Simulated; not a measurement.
The cost of calculations on CH7N2OSc

CH7N2OSc has 12 atoms, and is taken here as neutral and with spin multiplicity 1. A run at the CCSD(T)/def2-SVP level (122 basis functions) finished in 28 s, on 2 threads of an Arm Neoverse V2. Every run below took under a minute.

Neighbour distances include: Sc–O 2.25 Å, Sc–N 1.97 to 2.00 Å, Sc–C 3.07 Å, C–O 1.21 Å. Single points, run with an electronic-structure code. Hardware for each run: 2 threads of an Arm Neoverse V2.

Method   Basis                       Energy (hartree)  Correlation energy (hartree)  Wall time  Notes
MP2      def2-TZVPP (286 functions)  −986.77081        −1.14097                      9.3 s      9 frozen orbitals
CCSD(T)  def2-SVP (122 functions)    −986.22501        −0.97042                      28 s       9 frozen orbitals

No ratio is drawn from the two times, since the runs differ in settings.

The CCSD(T)/def2-SVP run was launched with:
    dft run input.yaml --threads 2 --pin off --max-ram 5220MiB --events-out events.jsonl --progress --plain --runs-dir runs

Times are wall-clock times, each measured once on a host shared with other jobs, which makes it rough. The times of the program are those of a development build of December 2026. Unless noted, its times include a search for a lower state from other starts. Results belong to these settings; their convergence is not shown here.
